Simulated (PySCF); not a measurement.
# How long does G₀W₀@PBE0 take for CH3AlF2?

The system is CH3AlF2 in a periodic box. A run at the G₀W₀@PBE0 level (7 atoms, 1×1×1 k mesh) finished in 33 s in PySCF, on 2 threads of an Intel Xeon at 2.7 GHz, building on an earlier run. Every run below took under a minute.

Cell: 7 atoms, edges of 12.000, 13.000 and 12.000 Å, angles of 90°. Single points, computed with PySCF 2.14.0. Settings: Gaussian basis cc-pvdz (all-electron); a 1×1×1 k mesh; no spin polarisation; integrals read from an earlier run. Each one ran with 2 threads of an Intel Xeon at 2.7 GHz.

| Method | Gap (eV) | Correlation energy (eV/atom) | Wall time | Notes |
| --- | --- | --- | --- | --- |
| RPA@PBE | – | −3.444 | 41 s | 8 frozen bands; time includes a second solve with a finite-size correction |
| G₀W₀@PBE0 | 13.12 | – | 33 s | 8 frozen bands |

No ratio is drawn from the two times, because of a start from an earlier run. The 13.12 eV of G₀W₀@PBE0 is a quasiparticle gap; its starting point has 8.99 eV.

The G₀W₀@PBE0 run was launched with `OMP_NUM_THREADS=2 python -u run.py > log`.

Each time is the wall time of a single run on a shared host, where other jobs can slow it. Gaps lie between the cell's highest filled and lowest empty level on the k mesh. Results belong to these settings; their convergence is not shown here.
